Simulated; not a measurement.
# Timings for Na2CuO2: PBE and HSE06

The system is a crystal of composition Na2CuO2. A run at the HSE06 level (5 atoms, 6×6×6 k mesh) finished in 4.1 min, on 2 threads of an Arm Neoverse V1. Every run below took under five minutes.

Starting cell: 5 atoms, space group Immm, edges of 5.672 Å, angles of 149.3°, 133° and 57.2°, 13.54 Å³ per atom. Relaxation of cell and atoms, computed with an electronic-structure code. Settings: plane waves to 420 eV with PAW; a 14×14×14 k mesh; no spin polarisation. PBE took 2.9 min on 1 thread of an AMD EPYC 7B13 (Zen 3). Result: relaxed volume 13.53 Å³/atom, no gap.

Another cell: 5 atoms, space group Immm, edges of 3.142, 4.017 and 5.752 Å, angles of 69.6°, 74.2° and 90°, 13.02 Å³ per atom. Single point with forces, stress, DOS, Bader charges, populations and fields on a grid, run with an electronic-structure code. Settings: plane waves to 420 eV with PAW; a 6×6×6 k mesh; spin-polarised. HSE06 took 4.1 min on 2 threads of an Arm Neoverse V1. Result: gap 2.84 eV, pressure 0.8 GPa, largest force 3.034 eV/Å, net moment 1.00 μB.

The forces show that the atoms are well away from equilibrium.

The HSE06 run was launched with `dft run input.yaml --threads 2 --pin off --max-ram 5120MiB --backend cpu --events-out ev --progress --plain --runs-dir out`.

Each time is the wall time of a single run on a host shared with other jobs, which makes it rough. The program was a development build of December 2026, and later builds may differ in speed. With spin, its times can include a search for a lower state. Gaps are read on the k mesh, which can miss the band edges. The results hold for the settings shown, and need not be converged.
